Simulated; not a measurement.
# The cost of calculations on GaAlHO

GaAlHO has 4 atoms, and is taken here as neutral and with spin multiplicity 2. A run at the CCSDT(Q)/cc-pVTZ level (121 basis functions) needed 56 s, on one NVIDIA H100 GPU and 2 threads of an AMD EPYC 7R13 (Zen 3).

Neighbour distances: Ga–Al 2.39 Å, Ga–O 1.83 Å, Al–H 1.59 Å. Single points, computed with an electronic-structure code.

| Method | Basis | Energy (hartree) | Correlation energy (hartree) | Dipole (D) | Wall time | Hardware | Notes |
| --- | --- | --- | --- | --- | --- | --- | --- |
| PBE | cc-pVTZ (121 functions) | −2242.61025 | – | – | 5.5 s | 1 × NVIDIA H100 + 2 threads, AMD EPYC 7R13 (Zen 3) | unrestricted |
| r²SCAN | cc-pVTZ (121 functions) | −2243.03177 | – | 5.90 | 12 s | 1 × NVIDIA H100 + 2 threads, AMD EPYC 7R13 (Zen 3) | unrestricted; also forces |
| HF | cc-pVTZ (121 functions) | −2240.61676 | – | – | 63 s | 1 thread, AMD EPYC 7R13 (Zen 3) | unrestricted |
| B3LYP | cc-pVTZ (121 functions) | −2243.17562 | – | – | 5.5 s | 1 × NVIDIA H100 + 2 threads, AMD EPYC 7R13 (Zen 3) | unrestricted |
| HSE06 | cc-pVTZ (121 functions) | −2242.64024 | – | – | 3.7 s | 1 × NVIDIA H100 + 2 threads, AMD EPYC 7R13 (Zen 3) | unrestricted |
| PBE0 | cc-pVTZ (121 functions) | −2242.64940 | – | 6.28 | 3.4 s | 1 × NVIDIA H100 + 2 threads, AMD EPYC 7R13 (Zen 3) | unrestricted; also forces |
| B2PLYP | cc-pVTZ (121 functions) | −2242.52808 | – | – | 9.5 s | 1 × NVIDIA H100 + 2 threads, AMD EPYC 7R13 (Zen 3) | 20 frozen orbitals; unrestricted |
| MP2 | cc-pVDZ (64 functions) | −2256.22272 | −0.25626 | – | 14 s | 1 thread, Arm Neoverse V2 | 20 frozen orbitals; restricted open-shell; scalar-relativistic; also forces |
| RPA@PBE | cc-pVTZ (121 functions) | −2241.17937 | −0.66154 | – | 8.0 s | 1 × NVIDIA H100 + 2 threads, AMD EPYC 7R13 (Zen 3) | 20 frozen orbitals; unrestricted |
| SC-NEVPT2(5,5) | 6-31G (53 functions) | −2256.02970 | – | – | 20 s | 1 thread, Arm Neoverse V2 | frozen core; restricted open-shell; scalar-relativistic; also forces |
| CCSD(T) | cc-pVTZ (121 functions) | −2241.00710 | −0.42486 | – | 27 s | 1 × NVIDIA H100 + 2 threads, AMD EPYC 7R13 (Zen 3) | 20 frozen orbitals; restricted open-shell; also forces |
| CCSDT(Q) | cc-pVTZ (121 functions) | −2241.00828 | −0.42604 | – | 56 s | 1 × NVIDIA H100 + 2 threads, AMD EPYC 7R13 (Zen 3) | 20 frozen orbitals; restricted open-shell |

No ratio to PBE/cc-pVTZ is drawn for the higher levels, because of different hardware or settings or searches for a lower state. ⟨S²⟩ of the unrestricted determinant reaches 1.70, against 0.75 for a pure spin state. CCSDT(Q)/cc-pVTZ lies 1.18 millihartree below CCSD(T)/cc-pVTZ. The T1 diagnostic reaches 0.065, so coupled cluster is less dependable here than usual.

The CCSDT(Q)/cc-pVTZ run was launched with `dft run in.yaml --threads 2 --pin off --events-out ev --progress --plain --max-ram 24576MiB --backend cuda --devices 0, --max-vram 18GiB`.

Each time is the wall time of a single run on a shared host, where other jobs can slow it. Other jobs may have used the GPU too. The program was a development build of December 2026, and later builds may differ in speed. Unless noted, its times include a search for a lower state from other starts. Results belong to these settings; their convergence is not shown here.
